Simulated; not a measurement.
# Timings for CH4SbSe: HF and r²SCAN

CH4SbSe (SMILES C[SeH]=[Sb]) has 7 atoms, and is taken here as neutral and with spin multiplicity 2. A run at the r²SCAN-D4/def2-SVP level (92 basis functions) finished in 4.5 s, on 2 threads of an Arm Neoverse V1. Every run below took under ten seconds.

Neighbour distances: Sb–Se 2.55 Å, C–Se 1.97 Å, Se–H 1.51 Å, C–H 1.09 Å. Single points, computed with an electronic-structure code. Settings: unrestricted. Each run used 2 threads of an Arm Neoverse V1.

| Method | Basis | Energy (hartree) | Wall time | Notes |
| --- | --- | --- | --- | --- |
| r²SCAN-D4 | def2-SVP (92 functions) | −2682.00261 | 4.5 s | no search from other starts; core potential |
| HF | STO-3G (54 functions) | −8664.56728 | 2.6 s |  |

No ratio is drawn from the two times, since the runs differ in settings.

The r²SCAN-D4/def2-SVP run was launched with `dft run input.yaml --threads 2 --pin off --max-ram 4350MiB --events-out events.jsonl --progress --plain --runs-dir runs`.

Times are wall-clock times, each measured once on a shared host, where other jobs can slow it. The program was a development build of December 2026, and later builds may differ in speed. Unless noted, its times include a search for a lower state from other starts. The results hold for the settings shown, and need not be converged.
